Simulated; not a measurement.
How long does PBE0 take for C6H18S3Si3?

C6H18S3Si3 has 30 atoms, and is taken here as neutral and with spin multiplicity 3, which need not be its ground state. A run at the PBE0-D4/def2-TZVP level (516 basis functions) took 10 s, on one NVIDIA H100 GPU and 2 threads of an AMD EPYC 7R13 (Zen 3). Every run below took under a minute.

Neighbour distances: Si–S 2.18 Å, Si–C 1.88 Å, C–H 1.11 Å. Single points, run with an electronic-structure code. Settings: def2-TZVP (516 functions); unrestricted; no search from other starts; density fitting. Hardware for each run: one NVIDIA H100 GPU and 2 threads of an AMD EPYC 7R13 (Zen 3).

Method     Energy (hartree)  Wall time  Notes
PBE-D4     −2301.53537       7.0 s      started from an earlier run
r²SCAN-D4  −2302.50077       11 s       started from an earlier run
PBE0-D4    −2301.74443       10 s

No ratio to PBE-D4 is drawn for r²SCAN-D4 or PBE0-D4, because of different settings or a start from an earlier run.

The PBE0-D4 run was launched with:
    dft run in.yaml --threads 2 --pin off --events-out ev --progress --plain --max-ram 20480MiB --backend cuda --devices 0, --max-vram 18GiB

Times are wall-clock times, each measured once on a shared host, where other jobs can slow it. Other jobs may have used the GPU too. The program was a development build of December 2026, and later builds may differ in speed. Results belong to these settings; their convergence is not shown here.
